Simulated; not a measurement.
# Timings for CH6AlBOS: PBE, CCSD(T) and more

CH6AlBOS has 11 atoms, and is taken here as neutral and with spin multiplicity 1. A run at the CCSD(T)/def2-TZVPP level (261 basis functions) took 2.4 min, on 4 threads of an Arm Neoverse V1.

Neighbour distances include: Al–S 2.29 Å, Al–O 1.95 Å, B–S 1.76 Å, Al–B 2.52 Å. Single points, computed with an electronic-structure code. Hardware for each run: 4 threads of an Arm Neoverse V1.

| Method | Basis | Energy (hartree) | Correlation energy (hartree) | HOMO–LUMO gap (eV) | Dipole (D) | Wall time | Notes |
| --- | --- | --- | --- | --- | --- | --- | --- |
| PBE-D4 | def2-TZVPP (261 functions) | −782.10467 | – | 4.72 | 3.92 | 3.0 s | also forces |
| r²SCAN-D4 | def2-TZVPP (261 functions) | −782.46099 | – | 5.28 | 4.09 | 5.5 s | also forces |
| B3LYP-D4 | def2-TZVPP (261 functions) | −782.65726 | – | 6.35 | 4.08 | 6.0 s | also forces |
| PBE0-D4 | def2-TZVPP (261 functions) | −782.17728 | – | 6.79 | – | 3.9 s |  |
| ωB97X-V | def2-TZVPP (261 functions) | −782.45164 | – | 11.21 | – | 9.5 s |  |
| B2PLYP | def2-TZVPP (261 functions) | −782.23493 | – | – | – | 7.0 s | 13 frozen orbitals |
| MP2 | def2-QZVPP (491 functions) | −781.39837 | −0.82557 | – | – | 39 s | 13 frozen orbitals |
| CCSD(T) | def2-TZVPP (261 functions) | −781.39805 | −0.85049 | – | – | 2.4 min | 13 frozen orbitals |

At the same numerical settings on the same kind of machine, r²SCAN-D4/def2-TZVPP took about 1.8 times as long as PBE-D4/def2-TZVPP, and B3LYP-D4/def2-TZVPP about 2.0 times. No ratio to PBE-D4/def2-TZVPP is drawn for the other higher levels, since the runs differ in settings.

The CCSD(T)/def2-TZVPP run was launched with `dft run in.yaml --threads 4 --pin off --events-out ev --progress --plain --max-ram 10444MiB`.

Each time is the wall time of a single run on a host shared with other jobs, which makes it rough. The times of the program are those of a development build of December 2026. Unless noted, its times include a search for a lower state from other starts. The results hold for the settings shown, and need not be converged.
